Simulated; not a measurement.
C2H8BNO: results and run times by method

C2H8BNO (SMILES BNC(C)O) has 13 atoms, and is taken here as neutral and with spin multiplicity 1. A run at the CCSD(T)/def2-TZVPP level (267 basis functions) took 2.5 min, on 4 threads of an Arm Neoverse V2. Every run below took under five minutes.

Neighbour distances include: C–O 1.41 Å, C–N 1.44 Å, B–N 1.39 Å, C–C 1.51 Å. Single points, run with an electronic-structure code. Each one ran with 4 threads of an Arm Neoverse V2.

Method     Basis                       Energy (hartree)  Correlation energy (hartree)  HOMO–LUMO gap (eV)  Dipole (D)  Wall time  Notes
PBE-D4     def2-TZVPP (267 functions)  −235.68197        –                             5.63                0.64        2.1 s      also forces
r²SCAN-D4  def2-TZVPP (267 functions)  −235.84392        –                             6.29                0.54        3.9 s      also forces
PBE0-D4    def2-TZVPP (267 functions)  −235.70653        –                             8.07                –           2.2 s
ωB97M-V    def2-TZVPP (267 functions)  −235.87387        –                             12.25               0.43        9.0 s      also forces
ωB97X-V    def2-TZVPP (267 functions)  −235.91002        –                             12.59               –           6.5 s
B2PLYP     def2-TZVPP (267 functions)  −235.78453        –                             –                   –           4.9 s      5 frozen orbitals
MP2        def2-QZVPP (525 functions)  −235.49865        −0.96832                      –                   –           21 s       5 frozen orbitals
CCSD(T)    def2-TZVPP (267 functions)  −235.50186        −0.98286                      –                   –           2.5 min    5 frozen orbitals

At the same numerical settings on the same kind of machine, r²SCAN-D4/def2-TZVPP took about 1.8 times as long as PBE-D4/def2-TZVPP, and ωB97M-V/def2-TZVPP about 4.2 times. No ratio to PBE-D4/def2-TZVPP is drawn for the other higher levels, since the runs differ in settings.

The CCSD(T)/def2-TZVPP run was launched with:
    dft run in.yaml --threads 4 --pin off --events-out ev --progress --plain --max-ram 10444MiB

Each time is the wall time of a single run on a host shared with other jobs, which makes it rough. The times of the program are those of a development build of December 2026. Unless noted, its times include a search for a lower state from other starts. Results belong to these settings; their convergence is not shown here.
